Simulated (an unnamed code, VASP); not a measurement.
# How long does r²SCAN take for Rh8Si6?

The system is an interface cell of composition Rh8Si6. A relaxation of the atoms and part of the cell at the r²SCAN level (14 atoms, 9×9×2 k mesh) needed 2.2 min in the unnamed code, on 8 threads of an Intel Xeon at 2.7 GHz.

Cell: 14 atoms, edges of 3.820, 3.820 and 16.451 Å, angles of 90°. Single point with forces and stress, run with VASP 6.6.1. Settings: plane waves to 400 eV with PAW (Rh_pv, Si); a 9×9×2 k mesh; no spin polarisation; LDA. Result: no gap, largest force 0.072 eV/Å.

Another structure of this composition, at the start: 14 atoms, edges of 3.849, 3.849 and 17.660 Å, angles of 90°. Relaxation of the atoms and part of the cell, run with the unnamed code. Further output: populations and fields on a grid. Settings: plane waves to 500 eV with PAW; a 9×9×2 k mesh; no spin polarisation. r²SCAN took 2.2 min on 8 threads of an Intel Xeon at 2.7 GHz. Result: no gap.

The r²SCAN run was launched with `dft run input.yaml --threads 8 --pin off --max-ram 20480MiB --backend cpu --events-out ev --progress --plain --runs-dir out`.

Each time is the wall time of a single run on a host shared with other jobs, which makes it rough. The unnamed code was a development build of December 2026, and later builds may differ in speed. Results belong to these settings; their convergence is not shown here.
